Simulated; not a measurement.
# The cost of calculations on PH2O4

PH2O4 (SMILES O=P([O-])(O)O) has 7 atoms, and is taken here with a charge of −1 and with spin multiplicity 1. A run at the CCSD(T)/def2-QZVPPD level (406 basis functions) finished in 16 s, on one NVIDIA H100 GPU and 2 threads of an AMD EPYC 7R13 (Zen 3). Every run below took under a minute.

Neighbour distances: P–O 1.49 to 1.65 Å, O–H 0.96 Å. Single points, computed with an electronic-structure code.

| Method | Basis | Energy (hartree) | Correlation energy (hartree) | HOMO–LUMO gap (eV) | Wall time | Hardware | Notes |
| --- | --- | --- | --- | --- | --- | --- | --- |
| BLYP-D4 | def2-TZVPPD (242 functions) | −643.78931 | – | 4.01 | 4.0 s | 2 threads, AMD EPYC 7R13 (Zen 3) |  |
| revPBE-D4 | def2-TZVPPD (242 functions) | −643.66866 | – | 4.00 | 3.6 s | 2 threads, AMD EPYC 7R13 (Zen 3) |  |
| B97M-V | def2-TZVPPD (242 functions) | −643.63623 | – | 4.61 | 11 s | 2 threads, AMD EPYC 7R13 (Zen 3) |  |
| r²SCAN-D4 | def2-TZVPPD (242 functions) | −643.65539 | – | 5.00 | 7.0 s | 2 threads, AMD EPYC 7R13 (Zen 3) | also forces |
| HSE06-D4 | def2-TZVPPD (242 functions) | −643.35669 | – | 5.54 | 5.5 s | 2 threads, AMD EPYC 7R13 (Zen 3) |  |
| LC-ωPBE | def2-TZVPPD (242 functions) | −643.54578 | – | 10.24 | 4.3 s | 2 threads, AMD EPYC 7R13 (Zen 3) |  |
| PBE0-D4 | def2-TZVPPD (242 functions) | −643.37675 | – | 6.23 | 5.5 s | 2 threads, AMD EPYC 7R13 (Zen 3) |  |
| PBE-QIDH | def2-TZVPPD (242 functions) | −643.25513 | – | – | 10 s | 2 threads, AMD EPYC 7R13 (Zen 3) | 9 frozen orbitals |
| RPA@PBE | def2-TZVPPD (242 functions) | −643.31177 | −1.68438 | – | 11 s | 2 threads, AMD EPYC 7R13 (Zen 3) | 9 frozen orbitals |
| CCSD(T) | def2-TZVPPD (242 functions) | −642.86577 | −1.16649 | – | 4.7 s | 1 × NVIDIA H100 + 2 threads, AMD EPYC 7R13 (Zen 3) | 9 frozen orbitals |
| CCSD(T) | def2-QZVPPD (406 functions) | −642.97326 | −1.24975 | – | 16 s | 1 × NVIDIA H100 + 2 threads, AMD EPYC 7R13 (Zen 3) | 9 frozen orbitals |

On like hardware and at like settings, B97M-V/def2-TZVPPD took about 2.8 times as long as BLYP-D4/def2-TZVPPD, HSE06-D4/def2-TZVPPD about 1.4 times and RPA@PBE/def2-TZVPPD about 2.8 times. No ratio to BLYP-D4/def2-TZVPPD is drawn for some of the others, because of different hardware or settings or possibly different loads on the hosts.

Neighbour distances at the start: P–O 1.53 to 1.70 Å, O–H 0.97 Å. Geometry optimisations, computed with an electronic-structure code.

| Method | Basis | Energy (hartree) | Wall time | Hardware |
| --- | --- | --- | --- | --- |
| PBE-D4 | def2-SVPD (132 functions) | −642.87062 | 13 s | 2 threads, Arm Neoverse N1 |
| r²SCAN-D4 | def2-TZVPPD (242 functions) | −643.65550 | 53 s | 4 threads, Arm Neoverse V1 |
| B3LYP-D4 | def2-TZVPPD (242 functions) | −643.84459 | 47 s | 4 threads, Arm Neoverse V1 |

No ratio to PBE-D4/def2-SVPD is drawn for r²SCAN-D4/def2-TZVPPD or B3LYP-D4/def2-TZVPPD, since the runs differ in hardware and settings.

The CCSD(T)/def2-QZVPPD run was launched with `dft run in.yaml --threads 2 --pin off --events-out ev --progress --plain --max-ram 32768MiB --backend cuda --devices 0, --max-vram 18GiB`.

Times are wall-clock times, each measured once on a shared host, where other jobs can slow it. Other jobs may have used the GPU too. The program was a development build of December 2026, and later builds may differ in speed. Unless noted, its times include a search for a lower state from other starts. Results belong to these settings; their convergence is not shown here.
